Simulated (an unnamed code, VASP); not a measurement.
# In8Ga7Sb7As8: PBEsol and HSE06

The system is an interface cell of composition In8Ga7Sb7As8. A run at the HSE06 level (30 atoms, 4×4×1 k mesh) finished in 67 s in the unnamed code, on one NVIDIA GB300 GPU and 8 threads of an Arm Neoverse V2.

Cell: 30 atoms, edges of 4.304, 4.304 and 52.897 Å, angles of 90°, 90° and 120°. Single point with forces, populations and analysis of states, computed with the unnamed code. Settings: plane waves to 420 eV with PAW; a 4×4×1 k mesh; no spin polarisation. HSE06 took 67 s on one NVIDIA GB300 GPU and 8 threads of an Arm Neoverse V2. Result: gap 0.02 eV, largest force 0.109 eV/Å.

The cell is the same as above. Single point with forces and stress, computed with VASP 6.6.1. Settings: plane waves to 400 eV with PAW (As, Ga_d, In_d, Sb); a 6×6×1 k mesh; no spin polarisation. PBEsol result: gap 0.13 eV, largest force 0.022 eV/Å.

The HSE06 run was launched with `dft run in.yaml --threads 8 --pin off --max-ram 118750MiB --runs-dir r --events-out ev --progress --plain --backend cuda --devices 0,`.

Each time is the wall time of a single run on a shared host, where other jobs can slow it. Other jobs may have used the GPU too. The unnamed code was a development build of December 2026, and later builds may differ in speed. Gaps lie between the cell's highest filled and lowest empty level on the k mesh. The results hold for the settings shown, and need not be converged.
